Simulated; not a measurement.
# C2AlSi: results and run times by method

C2AlSi has 4 atoms, and is taken here as neutral and with spin multiplicity 2. A run at the CCSD(T)/def2-SVP level (64 basis functions) took 13 s, on 1 thread of an Intel Xeon at 2.5 GHz (Skylake/Cascade Lake). Every run below took under a minute.

Neighbour distances: Al–Si 2.78 Å, Si–C 1.85 to 2.02 Å, Al–C 2.01 Å, C–C 1.30 Å. Single points, computed with an electronic-structure code. Settings: unrestricted. Each run used 1 thread of an Intel Xeon at 2.5 GHz (Skylake/Cascade Lake).
- PBE0 (def2-TZVPD, 160 functions; also forces): 22 s; energy −607.69133 hartree, dipole 1.50 D
- MP2 (def2-TZVPP, 146 functions; 12 frozen orbitals): 30 s; energy −606.90920 hartree, correlation energy −0.42444 hartree
- CCSD(T) (def2-SVP, 64 functions; 12 frozen orbitals): 13 s; energy −606.61423 hartree, correlation energy −0.40615 hartree

No ratio to PBE0/def2-TZVPD is drawn for MP2/def2-TZVPP or CCSD(T)/def2-SVP, since the runs differ in settings. ⟨S²⟩ of the unrestricted determinant reaches 0.90, against 0.75 for a pure spin state.

Another geometry was used too. Neighbour distances: Al–Si 2.50 Å, Si–C 1.88 to 2.20 Å, Al–C 2.00 Å, C–C 1.29 Å. Single point, run with an electronic-structure code. Settings: def2-SVP (64 functions); unrestricted; no search from other starts. r²SCAN-D4 took 4.5 s on 1 thread of an Intel Xeon at 2.5 GHz (Skylake/Cascade Lake). Result: energy −607.64027 hartree.

The CCSD(T)/def2-SVP run was launched with `dft run input.yaml --threads 1 --pin off --max-ram 2610MiB --events-out events.jsonl --progress --plain --runs-dir runs`.

Each time is the wall time of a single run on a host shared with other jobs, which makes it rough. The program was a development build of December 2026, and later builds may differ in speed. Unless noted, its times include a search for a lower state from other starts. The results hold for the settings shown, and need not be converged.
